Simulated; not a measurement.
# CHLiS2: results and run times by method

CHLiS2 (SMILES [Li][S]C=S) has 5 atoms, and is taken here as neutral and with spin multiplicity 1. A run at the CCSD(T)/def2-TZVPP level (148 basis functions) took 27 s, on 1 thread of an Arm Neoverse V2. Every run below took under a minute.

Neighbour distances: C–S 1.64 to 1.74 Å, Li–S 2.22 Å, C–H 1.10 Å. Single points, run with an electronic-structure code. Each run used 1 thread of an Arm Neoverse V2.

| Method | Basis | Energy (hartree) | Correlation energy (hartree) | HOMO–LUMO gap (eV) | Dipole (D) | Wall time | Notes |
| --- | --- | --- | --- | --- | --- | --- | --- |
| PBE0 | def2-TZVPD (155 functions) | −842.32558 | – | 3.70 | 10.24 | 5.4 s | also forces |
| CCSD(T) | def2-TZVPP (148 functions) | −841.61927 | −0.60898 | – | – | 27 s | 11 frozen orbitals |

No ratio is drawn from the two times, since the runs differ in settings.

Another geometry was used too. Neighbour distances: C–S 1.63 to 1.71 Å, Li–S 2.19 Å, C–H 1.10 Å. Single point, run with an electronic-structure code. Settings: def2-SVP (64 functions); no search from other starts. r²SCAN-D4 took 1.6 s on 1 thread of an Arm Neoverse V2. Result: energy −842.26719 hartree.

The CCSD(T)/def2-TZVPP run was launched with `dft run input.yaml --threads 1 --pin off --max-ram 2610MiB --events-out events.jsonl --progress --plain --runs-dir runs`.

Times are wall-clock times, each measured once on a shared host, where other jobs can slow it. The program was a development build of December 2026, and later builds may differ in speed. Unless noted, its times include a search for a lower state from other starts. The results hold for the settings shown, and need not be converged.
